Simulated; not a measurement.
# How long does PBE0 take for Ge3Se?

Ge3Se has 4 atoms, and is taken here with a charge of +1 and with spin multiplicity 2. A run at the PBE0-D4/def2-TZVP level (192 basis functions) finished in 31 s, on 4 threads of an Arm Neoverse V1. Every run below took under a minute.

Neighbour distances: Ge–Se 2.45 to 2.79 Å, Ge–Ge 2.48 Å. Single points, run with an electronic-structure code. Settings: def2-TZVP (192 functions); unrestricted; no search from other starts. Hardware for each run: 4 threads of an Arm Neoverse V1.
- PBE-D4 (started from an earlier run): 12 s; energy −8631.08172 hartree
- r²SCAN-D4 (started from an earlier run): 31 s; energy −8632.31432 hartree
- PBE0-D4: 31 s; energy −8631.29472 hartree

No ratio to PBE-D4 is drawn for r²SCAN-D4 or PBE0-D4, because of different settings or a start from an earlier run.

The PBE0-D4 run was launched with `dft run in.yaml --threads 4 --pin off --events-out ev --progress --plain --max-ram 4787MiB`.

Each time is the wall time of a single run on a host shared with other jobs, which makes it rough. The program was a development build of December 2026, and later builds may differ in speed. Results belong to these settings; their convergence is not shown here.
